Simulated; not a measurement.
C3H3BBrNO: results and run times by method

C3H3BBrNO (SMILES Bc1cnc(Br)o1) has 10 atoms, and is taken here as neutral and with spin multiplicity 1. A run at the CCSD(T)/def2-SVP level (131 basis functions) took 15 s, on 2 threads of an Intel Xeon 6975P-C (Granite Rapids).

Neighbour distances include: C–Br 1.85 Å, C–O 1.33 to 1.40 Å, C–N 1.31 to 1.37 Å, C–C 1.39 Å. Single points, run with an electronic-structure code. Each run used 2 threads of an Intel Xeon 6975P-C (Granite Rapids).

Method   Basis                       Energy (hartree)  Correlation energy (hartree)  Wall time  Notes
MP2      def2-TZVPP (276 functions)  −2843.08898       −1.26376                      9.9 s      15 frozen orbitals
CCSD(T)  def2-SVP (131 functions)    −2842.29904       −1.10188                      15 s       15 frozen orbitals

No ratio is drawn from the two times, since the runs differ in settings.

Another geometry was used too. Neighbour distances include: C–Br 1.85 Å, C–O 1.32 to 1.38 Å, C–N 1.30 to 1.35 Å, C–C 1.38 Å. Single point, run with an electronic-structure code. Settings: def2-SVP (131 functions); no search from other starts. r²SCAN-D4 took 1.8 s on 2 threads of an Intel Xeon 6975P-C (Granite Rapids). Result: energy −2844.39691 hartree, HOMO–LUMO gap 3.81 eV.

The CCSD(T)/def2-SVP run was launched with:
    dft run input.yaml --threads 2 --pin off --max-ram 5220MiB --events-out events.jsonl --progress --plain --runs-dir runs

Times are wall-clock times, each measured once on a shared host, where other jobs can slow it. The program was a development build of December 2026, and later builds may differ in speed. Unless noted, its times include a search for a lower state from other starts. The results hold for the settings shown, and need not be converged.
